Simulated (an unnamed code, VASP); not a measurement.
# How long does HSE06 take for Si15PO32?

The system is a supercell of composition Si15PO32. A run at the HSE06 level (48 atoms, 1×1×1 k mesh) needed 21 s in the unnamed code, on 8 threads of an AMD EPYC 9R45 (Zen 5), building on an earlier run.

Cell: 48 atoms, edges of 10.098 Å, angles of 119.6°, 119.6° and 90.7°, 15.27 Å³ per atom. Single points with forces, run with the unnamed code. Settings: spin-polarised; total moment held. Each one ran with 8 threads of an AMD EPYC 9R45 (Zen 5).
- PBE (plane waves to 420 eV with PAW (an earlier set); 2×2×2 shifted mesh; started from an earlier run; also populations, field gradients and analysis of states): 12 s; no gap, largest force 0.530 eV/Å, net moment 1.00 μB
- r²SCAN (plane waves to 500 eV with PAW (an earlier set); 1×1×1 mesh): 5.7 s; gap 0.11 eV, largest force 0.447 eV/Å, net moment 1.00 μB
- HSE06 (plane waves to 420 eV with PAW (an earlier set); 1×1×1 mesh; started from an earlier run; also populations, field gradients and analysis of states): 21 s; gap 0.31 eV, largest force 0.584 eV/Å, net moment 1.00 μB

No ratio to PBE is drawn for r²SCAN or HSE06, since the runs differ in settings. At one k point in this cell, the results of HSE06 may be off.

The cell is the same as above. Single points with forces, stress and populations, run with VASP 6.6.1. Settings: a 1×1×1 k mesh; spin-polarised; total moment held.
- r²SCAN (plane waves to 580 eV with PAW (O, P, Si)): pressure −5.2 GPa, largest force 0.561 eV/Å, net moment 1.00 μB
- HSE06 (plane waves to 520 eV with PAW (O, P, Si); PRECFOCK = Fast; also field gradients): pressure −5.3 GPa, largest force 0.675 eV/Å, net moment 1.00 μB

The forces show that the atoms are well away from equilibrium.

The HSE06 (unnamed code) run was launched with `dft run input.yaml --threads 8 --pin off --max-ram 18841MiB --backend cpu --events-out ev --progress --plain --runs-dir out`.

Times are wall-clock times, each measured once on a host shared with other jobs, which makes it rough. The unnamed code was a development build of December 2026, and later builds may differ in speed. With spin, its times can include a search for a lower state. Gaps lie between the cell's highest filled and lowest empty level on the k mesh. The 1×1×1 mesh is coarse, and a denser one would cost more. The results hold for the settings shown, and need not be converged.
